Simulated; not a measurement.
# Timings for B32N31: PBE, HSE06 and more

The system is a supercell of composition B32N31. A run at the HSE06 level (63 atoms, 1×1×1 k mesh) finished in 42 s, on one NVIDIA H100 GPU and 2 threads of an AMD EPYC 7R13 (Zen 3). Every run below took under a minute.

Cell: 63 atoms, edges of 7.212 Å, angles of 90°, 5.95 Å³ per atom. Single points with forces, populations and analysis of states, computed with an electronic-structure code. Settings: spin-polarised. Each run used one NVIDIA H100 GPU and 2 threads of an AMD EPYC 7R13 (Zen 3).

| Method | Basis | k mesh | Gap (eV) | Largest force (eV/Å) | Net moment (μB) | Wall time | Notes |
| --- | --- | --- | --- | --- | --- | --- | --- |
| PBE | PAW, 420 eV | 1×1×1 shifted | 0.88 | 0.068 | 1.00 | 3.2 s | symmetry off |
| r²SCAN | PAW, 500 eV | 1×1×1 shifted | 1.32 | 0.171 | 1.00 | 6.1 s | symmetry off |
| HSE06 | PAW, 420 eV | 1×1×1 | 1.13 | 0.378 | 1.00 | 42 s |  |

No ratio to PBE is drawn for r²SCAN or HSE06, since the runs differ in settings.

The HSE06 run was launched with `dft run in.yaml --threads 2 --pin off --max-ram 20900MiB --runs-dir r --events-out ev --progress --plain --backend cuda --devices 0, --max-vram 18GiB`.

Each time is the wall time of a single run on a host shared with other jobs, which makes it rough. Other jobs may have used the GPU too. The program was a development build of December 2026, and later builds may differ in speed. With spin, its times can include a search for a lower state. Gaps lie between the cell's highest filled and lowest empty level on the k mesh. The 1×1×1 mesh is coarse, and a denser one would cost more. Results belong to these settings; their convergence is not shown here.
